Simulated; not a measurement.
# Nb2CN: results and run times by method

The system is a crystal of composition Nb2CN. A run at the HSE06 level (4 atoms, 6×6×6 k mesh) finished in 97 s, on one NVIDIA H100 GPU and 2 threads of an AMD EPYC 7R13 (Zen 3). Every run below took under five minutes.

Cell: 4 atoms, space group R-3m, edges of 5.505 Å, angles of 33.5°, 11.34 Å³ per atom. Single points with forces and stress, computed with an electronic-structure code. Settings: no spin polarisation.
- PBE (plane waves to 420 eV with PAW; 10×10×10 mesh): 3.2 s on 2 threads of an Intel Xeon at 2.7 GHz; no gap, pressure −5.1 GPa, largest force 0.078 eV/Å
- r²SCAN (plane waves to 500 eV with PAW; 10×10×10 mesh; also fields on a grid): 7.8 s on 2 threads of an Arm Neoverse V2; no gap, pressure −6.9 GPa, largest force 0.070 eV/Å
- HSE06 (plane waves to 420 eV with PAW; 6×6×6 mesh; also bands on a path and fields on a grid): 97 s on one NVIDIA H100 GPU and 2 threads of an AMD EPYC 7R13 (Zen 3); no gap, pressure −12.9 GPa, largest force 0.284 eV/Å
- PBE0 (plane waves to 420 eV with PAW; 6×6×6 mesh; also fields on a grid): 56 s on one NVIDIA H100 GPU and 2 threads of an AMD EPYC 7R13 (Zen 3); no gap, pressure −12.9 GPa, largest force 0.497 eV/Å

No ratio to PBE is drawn for r²SCAN, HSE06 or PBE0, since the runs differ in hardware and settings.

The starting cell is the same as above. Relaxations of cell and atoms, run with an electronic-structure code. Settings: plane waves to 420 eV with PAW; no spin polarisation.
- PBEsol (10×10×10 mesh): 10 s on 2 threads of an AMD EPYC 9R45 (Zen 5); relaxed volume 10.84 Å³/atom, no gap
- PBE0 (6×6×6 mesh): 3.4 min on one NVIDIA H100 GPU and 2 threads of an AMD EPYC 7R13 (Zen 3); relaxed volume 10.88 Å³/atom, no gap

No cost ratio is given, since the runs differ in hardware and settings.

The r²SCAN run was launched with `dft run input.yaml --threads 2 --pin off --max-ram 5632MiB --backend cpu --events-out ev --progress --plain --runs-dir out`.

Times are wall-clock times, each measured once on a shared host, where other jobs can slow it. Other jobs may have used the GPU too. The program was a development build of December 2026, and later builds may differ in speed. The results hold for the settings shown, and need not be converged.
